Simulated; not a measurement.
# CH5SSb at 11 levels of theory: results, times and hardware

CH5SSb (SMILES [CH3][SbH][SH]) has 8 atoms, and is taken here as neutral and with spin multiplicity 1. A run at the CCSD(T)/def2-TZVPP level (193 basis functions) took 1.7 min, on 2 threads of an Arm Neoverse V1.

Neighbour distances include: Sb–S 2.43 Å, C–Sb 2.16 Å, Sb–H 1.71 Å, S–H 1.34 Å. Single points, run with an electronic-structure code. Settings: core potential. Each run used 2 threads of an Arm Neoverse V1.

| Method | Basis | Energy (hartree) | Correlation energy (hartree) | HOMO–LUMO gap (eV) | Dipole (D) | Wall time | Notes |
| --- | --- | --- | --- | --- | --- | --- | --- |
| LDA | def2-TZVPP (193 functions) | −677.46127 | – | 4.14 | – | 1.4 s |  |
| revPBE-D4 | def2-TZVPP (193 functions) | −679.58507 | – | 4.28 | – | 2.5 s |  |
| B97M-V | def2-TZVPP (193 functions) | −679.50303 | – | 4.82 | – | 12 s |  |
| r²SCAN-D4 | def2-TZVPP (193 functions) | −679.64532 | – | 4.74 | 2.00 | 7.0 s | also forces |
| HSE06-D4 | def2-TZVPP (193 functions) | −679.41213 | – | 5.46 | – | 3.8 s |  |
| PBE0-D4 | def2-TZVPP (193 functions) | −679.42444 | – | 6.23 | – | 3.5 s |  |
| r²SCANh-D4 | def2-TZVPP (193 functions) | −679.62932 | – | 5.46 | – | 6.5 s |  |
| PBE-QIDH | def2-TZVPP (193 functions) | −679.12766 | – | – | – | 6.5 s | 10 frozen orbitals |
| MP2 | def2-QZVPP (359 functions) | −678.60928 | −0.98143 | – | – | 21 s | 10 frozen orbitals |
| RPA@PBE | def2-TZVPP (193 functions) | −678.69313 | −1.12281 | – | – | 6.5 s | 10 frozen orbitals |
| CCSD(T) | def2-TZVPP (193 functions) | −678.38260 | −0.77046 | – | – | 1.7 min | 10 frozen orbitals |

With matching settings and hardware, PBE-QIDH/def2-TZVPP took about 4.7 times as long as LDA/def2-TZVPP, RPA@PBE/def2-TZVPP about 4.7 times and CCSD(T)/def2-TZVPP about 74 times. No ratio to LDA/def2-TZVPP is drawn for r²SCAN-D4/def2-TZVPP or MP2/def2-QZVPP, since the runs differ in settings.

The CCSD(T)/def2-TZVPP run was launched with `dft run in.yaml --threads 2 --pin off --events-out ev --progress --plain --max-ram 4352MiB`.

Times are wall-clock times, each measured once on a shared host, where other jobs can slow it. The times of the program are those of a development build of December 2026. Unless noted, its times include a search for a lower state from other starts. Results belong to these settings; their convergence is not shown here.
